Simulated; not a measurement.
# The cost of calculations on C5H7BN2

C5H7BN2 (SMILES Bc1ncccc1N) has 15 atoms, and is taken here as neutral and with spin multiplicity 1. A run at the CCSD(T)/def2-SVP level (147 basis functions) took 1.9 min, on 2 threads of an Intel Xeon at 2.5 GHz (Skylake/Cascade Lake). Every run below took under five minutes.

Neighbour distances include: C–N 1.32 to 1.36 Å, C–C 1.38 to 1.44 Å, B–C 1.54 Å, N–H 1.01 Å. Single points, computed with an electronic-structure code. Each run used 2 threads of an Intel Xeon at 2.5 GHz (Skylake/Cascade Lake).

| Method | Basis | Energy (hartree) | Correlation energy (hartree) | Wall time | Notes |
| --- | --- | --- | --- | --- | --- |
| MP2 | def2-TZVPP (346 functions) | −328.38459 | −1.29073 | 52 s | 8 frozen orbitals |
| CCSD(T) | def2-SVP (147 functions) | −327.88393 | −1.15186 | 1.9 min | 8 frozen orbitals |

No cost ratio is given, since the runs differ in settings.

Another geometry was used too. Neighbour distances include: C–N 1.31 to 1.36 Å, C–C 1.37 to 1.42 Å, B–C 1.54 Å, N–H 1.00 to 1.01 Å. Single point, run with an electronic-structure code. Settings: def2-SVP (147 functions); no search from other starts. r²SCAN-D4 took 8.4 s on 2 threads of an Intel Xeon at 2.5 GHz (Skylake/Cascade Lake). Result: energy −328.64187 hartree, HOMO–LUMO gap 2.93 eV.

The CCSD(T)/def2-SVP run was launched with `dft run input.yaml --threads 2 --pin off --max-ram 5220MiB --events-out events.jsonl --progress --plain --runs-dir runs`.

Each time is the wall time of a single run on a shared host, where other jobs can slow it. The times of the program are those of a development build of December 2026. Unless noted, its times include a search for a lower state from other starts. The results hold for the settings shown, and need not be converged.
